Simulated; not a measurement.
# Timings for CHFSSe: r²SCAN, CCSD(T) and more

CHFSSe (SMILES FC1S[Se]1) has 5 atoms, and is taken here as neutral and with spin multiplicity 1. A run at the CCSD(T)/def2-TZVP level (153 basis functions) finished in 77 s, on 1 thread of an Arm Neoverse V2. Every run below took under five minutes.

Neighbour distances include: Se–S 2.19 Å, C–Se 1.94 Å, C–S 1.78 Å, C–F 1.34 Å. Single points, run with an electronic-structure code. Hardware for each run: 1 thread of an Arm Neoverse V2.
- r²SCAN-D4 (def2-SVP, 83 functions; no search from other starts): 1.9 s; energy −2937.64037 hartree
- HF (STO-3G, 38 functions): 0.22 s; energy −2902.72858 hartree

No cost ratio is given, since the runs differ in settings.

Another geometry was used too. Neighbour distances include: Se–S 2.28 Å, C–Se 1.97 Å, C–S 1.79 Å, C–F 1.35 Å. Single point, computed with an electronic-structure code. Settings: def2-TZVP (153 functions). CCSD(T) (16 frozen orbitals) took 77 s on 1 thread of an Arm Neoverse V2. Result: energy −2936.19432 hartree, correlation energy −0.90263 hartree.

The CCSD(T)/def2-TZVP run was launched with `dft run input.yaml --threads 1 --pin off --max-ram 2610MiB --events-out events.jsonl --progress --plain --runs-dir runs`.

Each time is the wall time of a single run on a host shared with other jobs, which makes it rough. The program was a development build of December 2026, and later builds may differ in speed. Unless noted, its times include a search for a lower state from other starts. Results belong to these settings; their convergence is not shown here.
